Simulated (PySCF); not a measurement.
# The cost of calculations on NdH2OCl3

NdH2OCl3 has 7 atoms, and is taken here with a charge of −1 and with spin multiplicity 1. A run at the r²SCAN level (109 basis functions) took 8.5 s in PySCF, on 2 threads of an Arm Neoverse V1, building on an earlier run.

Neighbour distances: Nd–Cl 2.77 to 2.81 Å, Nd–O 2.67 Å, Nd–H 2.77 Å, O–H 0.98 Å. Single points with forces, run with PySCF 2.14.0. Settings: Nd lcecp-0-SVP with ECP50, Cl def2-SVP, O def2-SVP, H def2-SVP (109 functions); density fitting; 4 f electrons in the core, outside the multiplicity; started from an earlier run. Hardware for each run: 2 threads of an Arm Neoverse V1.

| Method | Energy (hartree) | HOMO–LUMO gap (eV) | Wall time |
| --- | --- | --- | --- |
| BLYP | −1484.60702 | 4.20 | 6.5 s |
| r²SCAN | −1484.57424 | 5.20 | 8.5 s |

No cost ratio is given, because of a start from an earlier run.

The r²SCAN run was launched with `OMP_NUM_THREADS=2 python run.py`.

Times are wall-clock times, each measured once on a host shared with other jobs, which makes it rough. Results belong to these settings; their convergence is not shown here.
